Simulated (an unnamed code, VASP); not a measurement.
# Be2RuCu: results and run times by method

The system is a crystal of composition Be2RuCu. A relaxation of cell and atoms at the r²SCAN level (4 atoms, 14×14×14 k mesh) finished in 52 s in the unnamed code, on 1 thread of an Arm Neoverse V1.

Starting cell: 4 atoms, space group Fm-3m, edges of 3.858 Å, angles of 60°, 10.15 Å³ per atom. Relaxation of cell and atoms, run with the unnamed code. Settings: plane waves to 500 eV with PAW; a 14×14×14 k mesh; no spin polarisation. r²SCAN took 52 s on 1 thread of an Arm Neoverse V1. Result: relaxed volume 9.96 Å³/atom, no gap.

The cell is the same as at the start above. Single point, computed with VASP 6.6.1. Settings: plane waves to 600 eV with PAW (Be, Cu, Ru_pv); a 6×6×6 k mesh; no spin polarisation; PBE. Result: no gap, pressure 0.3 GPa.

The r²SCAN run was launched with `dft run input.yaml --threads 1 --pin off --max-ram 2560MiB --backend cpu --events-out ev --progress --plain --runs-dir out`.

Times are wall-clock times, each measured once on a host shared with other jobs, which makes it rough. The unnamed code was a development build of December 2026, and later builds may differ in speed. The results hold for the settings shown, and need not be converged.
